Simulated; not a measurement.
# What PBE and CCSD(T) cost for MoN2H2F2

MoN2H2F2 has 7 atoms, and is taken here as neutral and with spin multiplicity 3, which need not be its ground state. A run at the CCSD(T)/def2-SVP level (97 basis functions) finished in 80 s, on 2 threads of an Arm Neoverse V1. Every run below took under five minutes.

Neighbour distances: Mo–F 1.87 Å, Mo–N 1.73 Å, N–H 1.03 Å. Single points, run with an electronic-structure code. Settings: def2-TZVP (176 functions); unrestricted; no search from other starts; core potential. Each run used 4 threads of an Intel Xeon Platinum 8259CL (Cascade Lake).
- PBE-D4 (started from an earlier run): 2.5 s; energy −378.48383 hartree
- r²SCAN-D4 (started from an earlier run): 5.5 s; energy −378.65327 hartree
- PBE0-D4: 6.5 s; energy −378.41186 hartree

No ratio to PBE-D4 is drawn for r²SCAN-D4 or PBE0-D4, because of different settings or a start from an earlier run.

Another geometry was used too. Neighbour distances: Mo–F 1.87 Å, Mo–N 1.79 Å, N–H 1.02 Å. Single points, run with an electronic-structure code. Settings: unrestricted; core potential. Each run used 2 threads of an Arm Neoverse V1.
- MP2 (def2-TZVPP, 208 functions; 4 frozen orbitals): 38 s; energy −378.02726 hartree, correlation energy −1.38678 hartree
- CCSD(T) (def2-SVP, 97 functions; 4 frozen orbitals): 80 s; energy −377.30543 hartree, correlation energy −1.08482 hartree

No cost ratio is given, since the runs differ in settings. ⟨S²⟩ of the unrestricted determinant reaches 2.43, against 2.00 for a pure spin state.

The CCSD(T)/def2-SVP run was launched with `dft run input.yaml --threads 2 --pin off --max-ram 5220MiB --events-out events.jsonl --progress --plain --runs-dir runs`.

Times are wall-clock times, each measured once on a shared host, where other jobs can slow it. The program was a development build of December 2026, and later builds may differ in speed. Unless noted, its times include a search for a lower state from other starts. The results hold for the settings shown, and need not be converged.
